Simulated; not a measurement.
Timings for CH2NaOSn: HF and r²SCAN

CH2NaOSn (SMILES [NaH-][O][CH]=[Sn]) has 6 atoms, and is taken here with a charge of −1 and with spin multiplicity 1. A run at the r²SCAN-D4/def2-SVPD level (109 basis functions) took 1.6 s, on 2 threads of an Intel Xeon at 2.7 GHz.

Neighbour distances include: Sn–C 2.06 Å, Na–O 1.95 Å, C–O 1.28 Å, Na–H 1.63 Å. Single points, run with an electronic-structure code. Each run used 2 threads of an Intel Xeon at 2.7 GHz.

Method     Basis                      Energy (hartree)  Wall time  Notes
r²SCAN-D4  def2-SVPD (109 functions)  −490.94060        1.6 s      no search from other starts; core potential
HF         STO-3G (48 functions)      −6235.22211       0.75 s

No cost ratio is given, since the runs differ in settings.

The r²SCAN-D4/def2-SVPD run was launched with:
    dft run input.yaml --threads 2 --pin off --max-ram 4350MiB --events-out events.jsonl --progress --plain --runs-dir runs

Each time is the wall time of a single run on a host shared with other jobs, which makes it rough. The program was a development build of December 2026, and later builds may differ in speed. Unless noted, its times include a search for a lower state from other starts. Results belong to these settings; their convergence is not shown here.
